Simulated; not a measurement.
# BSiH3S at 2 levels of theory: results, times and hardware

BSiH3S (SMILES BS#[SiH]) has 6 atoms, and is taken here as neutral and with spin multiplicity 1. A run at the r²SCAN-D4/def2-SVP level (65 basis functions) finished in 1.1 s, on 2 threads of an Arm Neoverse V1. Every run below took under ten seconds.

Neighbour distances: Si–S 2.21 Å, B–S 1.75 Å, Si–H 1.49 Å, B–H 1.17 Å. Single points, run with an electronic-structure code. Each one ran with 2 threads of an Arm Neoverse V1.
- r²SCAN-D4 (def2-SVP, 65 functions; no search from other starts): 1.1 s; energy −713.99294 hartree
- HF (STO-3G, 26 functions): 0.08 s; energy −704.87119 hartree

No cost ratio is given, since the runs differ in settings.

The r²SCAN-D4/def2-SVP run was launched with `dft run input.yaml --threads 2 --pin off --max-ram 4350MiB --events-out events.jsonl --progress --plain --runs-dir runs`.

Each time is the wall time of a single run on a shared host, where other jobs can slow it. The times of the program are those of a development build of December 2026. Unless noted, its times include a search for a lower state from other starts. The results hold for the settings shown, and need not be converged.
